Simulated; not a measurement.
# What PBE and CCSD(T) cost for CH6ClGaO

CH6ClGaO has 10 atoms, and is taken here as neutral and with spin multiplicity 1. A run at the CCSD(T)/def2-TZVPP level (236 basis functions) took 23 s, on 8 threads of an Intel Xeon 6975P-C (Granite Rapids). Every run below took under a minute.

Neighbour distances include: Ga–Cl 2.16 Å, Ga–O 1.78 Å, Ga–C 1.94 Å, O–H 0.96 Å. No bond of normal length joins CH4ClGaO and H2, which come within 2.81 Å. The geometry need not be a minimum. Single points, computed with an electronic-structure code. Each one ran with 8 threads of an Intel Xeon 6975P-C (Granite Rapids).

| Method | Basis | Energy (hartree) | Correlation energy (hartree) | HOMO–LUMO gap (eV) | Wall time | Notes |
| --- | --- | --- | --- | --- | --- | --- |
| LDA | def2-TZVPP (236 functions) | −2496.65963 | – | – | 0.50 s |  |
| PBE-D4 | def2-TZVPP (236 functions) | −2501.51338 | – | – | 0.85 s |  |
| B97M-V | def2-TZVPP (236 functions) | −2501.62009 | – | – | 2.3 s |  |
| r²SCAN-D4 | def2-TZVPP (236 functions) | −2502.03159 | – | – | 1.3 s |  |
| HF | STO-3G (43 functions) | −2470.24815 | – | – | 0.15 s |  |
| B3LYP-D4 | def2-TZVPP (236 functions) | −2502.21741 | – | – | 1.0 s |  |
| PBE0-D4 | def2-TZVPP (236 functions) | −2501.59859 | – | 8.23 | 1.3 s |  |
| ωB97M-V | def2-TZVPP (236 functions) | −2501.94722 | – | – | 2.6 s |  |
| B2PLYP | def2-TZVPP (236 functions) | −2501.54958 | – | – | 2.1 s | 16 frozen orbitals |
| MP2 | def2-QZVPP (453 functions) | −2500.33729 | −1.16845 | – | 7.5 s | 16 frozen orbitals |
| RPA@PBE | def2-TZVPP (236 functions) | −2500.43906 | −1.39475 | – | 2.4 s | 16 frozen orbitals |
| CCSD(T) | def2-TZVPP (236 functions) | −2500.04411 | −0.93447 | – | 23 s | 16 frozen orbitals |

With matching settings and hardware, B2PLYP/def2-TZVPP took about as long as B97M-V/def2-TZVPP, RPA@PBE/def2-TZVPP about as long and CCSD(T)/def2-TZVPP about 10 times as long. No ratio to B97M-V/def2-TZVPP is drawn for MP2/def2-QZVPP, since the runs differ in settings.

The CCSD(T)/def2-TZVPP run was launched with `dft run in.yaml --threads 8 --pin off --events-out ev --progress --plain --max-ram 19148MiB`.

Times are wall-clock times, each measured once on a host shared with other jobs, which makes it rough. The times of the program are those of a development build of December 2026. Unless noted, its times include a search for a lower state from other starts. Results belong to these settings; their convergence is not shown here.
